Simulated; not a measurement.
# What PBE and CCSD(T) cost for C3H4Mg

C3H4Mg has 8 atoms, and is taken here as neutral and with spin multiplicity 1. A run at the CCSD(T)/def2-TZVPP level (181 basis functions) needed 66 s, on 2 threads of an Arm Neoverse V2. Every run below took under five minutes.

Neighbour distances: Mg–C 2.09 Å, C–C 1.28 to 1.54 Å, Mg–H 1.71 Å, C–H 1.08 to 1.10 Å. Single points, run with an electronic-structure code. Settings: def2-TZVPP (181 functions). Each run used 2 threads of an Arm Neoverse V2.
- PBE-D4: 1.9 s; energy −316.42408 hartree
- r²SCAN-D4: 4.3 s; energy −316.59926 hartree
- B3LYP-D4: 2.2 s; energy −316.73607 hartree
- PBE0-D4: 2.6 s; energy −316.45249 hartree, HOMO–LUMO gap 5.17 eV
- ωB97M-V: 8.5 s; energy −316.63394 hartree
- CCSD(T) (4 frozen orbitals): 66 s; energy −316.17849 hartree, correlation energy −0.74572 hartree

At the same numerical settings on the same kind of machine, r²SCAN-D4 took about 2.3 times as long as PBE-D4, ωB97M-V about 4.6 times and CCSD(T) about 36 times.

The CCSD(T) run was launched with `dft run in.yaml --threads 2 --pin off --events-out ev --progress --plain --max-ram 4352MiB`.

Times are wall-clock times, each measured once on a shared host, where other jobs can slow it. The times of the program are those of a development build of December 2026. Unless noted, its times include a search for a lower state from other starts. The results hold for the settings shown, and need not be converged.
